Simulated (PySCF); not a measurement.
# C4H4BBrO at 5 levels of theory: results, times and hardware

C4H4BBrO (SMILES BrBc1ccco1) has 11 atoms, and is taken here as neutral and with spin multiplicity 1. An NMR calculation at the B97-2/pcSseg-1 level (163 basis functions) needed 30 s in PySCF, on 1 thread of an Arm Neoverse N1. Every run below took under a minute.

Neighbour distances include: B–Br 1.91 Å, C–O 1.33 to 1.37 Å, C–C 1.37 to 1.41 Å, B–C 1.52 Å. NMR calculations, computed with PySCF 2.14.0 (with in-house routines). Settings: pcSseg-1 (163 functions); density fitting. Each run used 1 thread of an Arm Neoverse N1.
- B97-D: 39 s; mean C shielding 40.1 ppm, mean H shielding 24.41 ppm, HOMO–LUMO gap 3.53 eV
- PBE: 39 s; mean C shielding 36.8 ppm, mean H shielding 24.09 ppm, HOMO–LUMO gap 3.48 eV
- B97-2: 30 s; mean C shielding 41.2 ppm, mean H shielding 24.24 ppm, HOMO–LUMO gap 5.00 eV
- LC-ωPBE: 52 s; mean C shielding 38.5 ppm, mean H shielding 24.01 ppm, HOMO–LUMO gap 9.78 eV
- WP04: 30 s; mean C shielding 26.2 ppm, mean H shielding 24.71 ppm, HOMO–LUMO gap 4.40 eV

With matching settings and hardware, WP04 took about 0.78 times as long as PBE. A ratio under one can come from fewer iterations or a quieter host.

Times are wall-clock times, each measured once on a host shared with other jobs, which makes it rough. The results hold for the settings shown, and need not be converged.
